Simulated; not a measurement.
CH4ClGa: results and run times by method

CH4ClGa has 7 atoms, and is taken here as neutral and with spin multiplicity 1. A geometry optimisation at the B3LYP/def2-SVP level (84 basis functions) took 28 s, on 2 threads of an Arm Neoverse V1. Every run below took under a minute.

Neighbour distances at the start: Ga–C 2.05 Å, Cl–H 1.34 Å, C–H 1.11 Å. No bond of normal length joins CH3Ga and HCl, which come within 2.77 Å. Geometry optimisation, run with an electronic-structure code. Settings: def2-SVP (84 functions). B3LYP took 28 s on 2 threads of an Arm Neoverse V1. Result: energy −2425.19765 hartree, dipole 1.69 D.

Neighbour distances at the start: Ga–C 2.02 Å, Cl–H 1.34 Å, C–H 1.10 to 1.11 Å. No bond of normal length joins CH3Ga and HCl, which come within 2.77 Å. Geometry optimisation, computed with an electronic-structure code. Settings: def2-SVP (84 functions). r²SCAN-D4 took 15 s on 2 threads of an Arm Neoverse V1. Result: energy −2425.06032 hartree, dipole 1.92 D.

The B3LYP run was launched with:
    dft run input.yaml --threads 2 --pin off --max-ram 3072MiB --backend cpu --events-out ev --progress --plain --runs-dir out

Each time is the wall time of a single run on a shared host, where other jobs can slow it. The program was a development build of December 2026, and later builds may differ in speed. Unless noted, its times include a search for a lower state from other starts. Results belong to these settings; their convergence is not shown here.
